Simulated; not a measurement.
# ThZr2F12 at 2 levels of theory: results, times and hardware

The system is a periodic cell of composition ThZr2F12. A run at the r²SCAN level (30 atoms, 3×3×4 k mesh) took 3.2 min, on 1 thread of an Arm Neoverse V2. Every run below took under five minutes.

Cell: 30 atoms, space group C2/m, edges of 8.180, 8.180 and 7.856 Å, angles of 118.2°, 118.2° and 79.7°, 13.59 Å³ per atom. Single points with forces, stress, populations and field gradients, run with an electronic-structure code. Settings: a 3×3×4 k mesh; no spin polarisation. Each run used 1 thread of an Arm Neoverse V2.
- PBEsol (plane waves to 420 eV with PAW; also fields on a grid): 2.4 min; gap 5.77 eV, pressure −0.9 GPa, largest force 0.285 eV/Å
- r²SCAN (plane waves to 500 eV with PAW): 3.2 min; gap 6.49 eV, pressure 0.6 GPa, largest force 0.198 eV/Å

No cost ratio is given, since the runs differ in settings.

The r²SCAN run was launched with `dft run input.yaml --threads 1 --pin off --max-ram 3072MiB --backend cpu --events-out ev --progress --plain --runs-dir out`.

Times are wall-clock times, each measured once on a shared host, where other jobs can slow it. The times of the program are those of a development build of December 2026. Gaps are read on the k mesh, which can miss the band edges. Results belong to these settings; their convergence is not shown here.
